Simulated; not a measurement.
# The cost of calculations on W25Se47

The system is a supercell of composition W25Se47 with a charge of +1 per cell. A run at the HSE06 level (72 atoms, 1×1×1 shifted k mesh) took 2.5 min, on one NVIDIA H100 GPU and 4 threads of an AMD EPYC 7R13 (Zen 3), building on an earlier run. Every run below took under five minutes.

Cell: 72 atoms, edges of 11.258, 11.258 and 12.826 Å, angles of 90°, 90° and 120°, 19.55 Å³ per atom. Single points with forces, run with an electronic-structure code. Settings: spin-polarised; total moment held. Hardware for each run: one NVIDIA H100 GPU and 4 threads of an AMD EPYC 7R13 (Zen 3).

| Method | Basis | k mesh | Gap (eV) | Largest force (eV/Å) | Net moment (μB) | Wall time | Notes |
| --- | --- | --- | --- | --- | --- | --- | --- |
| PBE | PAW (an earlier set), 420 eV | 1×1×1 shifted | 0.51 | 0.028 | 1.00 | 8.1 s | started from an earlier run |
| r²SCAN | PAW (an earlier set), 500 eV | 2×2×2 shifted | 0.85 | 0.370 | 1.00 | 29 s |  |
| HSE06 | PAW (an earlier set), 420 eV | 1×1×1 shifted | – | 0.608 | – | 2.5 min | started from an earlier run; also populations, field gradients and analysis of states |

No ratio to PBE is drawn for r²SCAN or HSE06, since the runs differ in settings. At one k point in this cell, the results of HSE06 may be off.

Times are wall-clock times, each measured once on a shared host, where other jobs can slow it. Other jobs may have used the GPU too. The program was a development build of December 2026, and later builds may differ in speed. With spin, its times can include a search for a lower state. Gaps lie between the cell's highest filled and lowest empty level on the k mesh. The results hold for the settings shown, and need not be converged.
